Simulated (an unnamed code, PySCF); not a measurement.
# Timings for C5H6FN: r²SCAN and more

C5H6FN (SMILES C=CC(F)CC#N) has 13 atoms, and is taken here as neutral and with spin multiplicity 1. An NMR calculation at the PBE0/pcSseg-1 level (149 basis functions) finished in PySCF, on 1 thread of an Intel Xeon Platinum 8175M (Skylake).

Neighbour distances: C–F 1.38 Å, C–N 1.14 Å, C–C 1.32 to 1.54 Å, C–H 1.08 to 1.10 Å. Single points, computed with the unnamed code. Each run used 2 threads of an Intel Xeon Platinum 8375C (Ice Lake).

| Method | Basis | Energy (hartree) | Wall time | Notes |
| --- | --- | --- | --- | --- |
| r²SCAN-D4 | def2-SVP (128 functions) | −348.23381 | 1.6 s | no search from other starts |
| HF | STO-3G (41 functions) | −342.22927 | 0.24 s |  |

No ratio is drawn from the two times, since the runs differ in settings.

Another geometry was used too. Neighbour distances: C–F 1.38 Å, C–N 1.14 Å, C–C 1.32 to 1.55 Å, C–H 1.08 to 1.10 Å. NMR calculation, run with PySCF 2.14.0 (with in-house routines). Settings: pcSseg-1 (149 functions); density fitting; PBE0. Result: mean C shielding 82.5 ppm, mean H shielding 26.94 ppm, HOMO–LUMO gap 7.86 eV.

The r²SCAN-D4/def2-SVP run was launched with `dft run input.yaml --threads 2 --pin off --max-ram 4350MiB --events-out events.jsonl --progress --plain --runs-dir runs`.

Each time is the wall time of a single run on a shared host, where other jobs can slow it. The times of the unnamed code are those of a development build of December 2026. Unless noted, its times include a search for a lower state from other starts. Results belong to these settings; their convergence is not shown here.
